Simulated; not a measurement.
How long does CCSD(T) take for C2H8AlNSi?

C2H8AlNSi (SMILES C=C([SiH3])[NH][AlH2]) has 13 atoms, and is taken here as neutral and with spin multiplicity 1. A run at the CCSD(T)/def2-TZVPP level (289 basis functions) took 2.5 min, on 4 threads of an AMD EPYC 7R43 (Zen 3).

Neighbour distances include: Si–C 1.88 Å, Al–N 1.79 Å, C–N 1.39 Å, C–C 1.34 Å. Single points, run with an electronic-structure code. Hardware for each run: 4 threads of an AMD EPYC 7R43 (Zen 3).

Method     Basis                       Energy (hartree)  Correlation energy (hartree)  HOMO–LUMO gap (eV)  Dipole (D)  Wall time  Notes
PBE-D4     def2-TZVPP (289 functions)  −667.29725        –                             3.46                1.04        2.5 s      also forces
r²SCAN-D4  def2-TZVPP (289 functions)  −667.62562        –                             3.91                1.04        4.5 s      also forces
B3LYP-D4   def2-TZVPP (289 functions)  −667.83267        –                             4.82                0.99        5.5 s      also forces
PBE0-D4    def2-TZVPP (289 functions)  −667.36349        –                             5.23                –           3.2 s
ωB97X-V    def2-TZVPP (289 functions)  −667.63311        –                             9.31                –           7.5 s
B2PLYP     def2-TZVPP (289 functions)  −667.40232        –                             –                   –           6.0 s      13 frozen orbitals
MP2        def2-QZVPP (551 functions)  −666.57735        −0.79511                      –                   –           31 s       13 frozen orbitals
CCSD(T)    def2-TZVPP (289 functions)  −666.59190        −0.83219                      –                   –           2.5 min    13 frozen orbitals

On like hardware and at like settings, r²SCAN-D4/def2-TZVPP took about 1.8 times as long as PBE-D4/def2-TZVPP, and B3LYP-D4/def2-TZVPP about 2.2 times. No ratio to PBE-D4/def2-TZVPP is drawn for the other higher levels, since the runs differ in settings.

The CCSD(T)/def2-TZVPP run was launched with:
    dft run in.yaml --threads 4 --pin off --events-out ev --progress --plain --max-ram 10444MiB

Times are wall-clock times, each measured once on a shared host, where other jobs can slow it. The times of the program are those of a development build of December 2026. Unless noted, its times include a search for a lower state from other starts. The results hold for the settings shown, and need not be converged.
